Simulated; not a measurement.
# The cost of calculations on ZnAl48O72

The system is a supercell of composition ZnAl48O72 with a charge of +2 per cell. A run at the HSE06 level (121 atoms, 1×1×1 shifted k mesh) needed 22 s, on one NVIDIA GB200 GPU and 8 threads of an Arm Neoverse V2.

Cell: 121 atoms, edges of 9.548, 9.548 and 13.014 Å, angles of 90°, 90° and 120°, 8.49 Å³ per atom. Single points with forces, populations and analysis of states, computed with an electronic-structure code. Settings: a 1×1×1 shifted k mesh; no spin polarisation; symmetry off.

| Method | Basis | Gap (eV) | Largest force (eV/Å) | Wall time | Hardware |
| --- | --- | --- | --- | --- | --- |
| LDA | PAW, 420 eV | 6.59 | 0.128 | 5.2 s | 1 × NVIDIA H100 + 4 threads, AMD EPYC 7R13 (Zen 3) |
| PBE | PAW, 420 eV | 6.67 | 0.125 | 5.0 s | 1 × NVIDIA H100 + 4 threads, AMD EPYC 7R13 (Zen 3) |
| r²SCAN | PAW, 500 eV | 7.52 | 0.142 | 4.2 s | 1 × NVIDIA GB200 + 8 threads, Arm Neoverse V2 |
| HSE06 | PAW, 420 eV | 8.64 | 0.234 | 22 s | 1 × NVIDIA GB200 + 8 threads, Arm Neoverse V2 |
| PBE0 | PAW, 420 eV | 9.41 | 0.236 | 40 s | 1 × NVIDIA H100 + 4 threads, AMD EPYC 7R13 (Zen 3) |

No ratio to PBE is drawn for r²SCAN, HSE06 or PBE0, because of different hardware or settings or a GPU on a shared host. The gap is 1.97 eV wider with HSE06 than with PBE.

The HSE06 run was launched with `dft run in.yaml --threads 8 --pin off --max-ram 118750MiB --runs-dir r --events-out ev --progress --plain --backend cuda --devices 0, --max-vram 170GiB`.

Each time is the wall time of a single run on a host shared with other jobs, which makes it rough. Other jobs may have used the GPU too. The program was a development build of December 2026, and later builds may differ in speed. Gaps lie between the cell's highest filled and lowest empty level on the k mesh. The 1×1×1 mesh is coarse, and a denser one would cost more. Results belong to these settings; their convergence is not shown here.
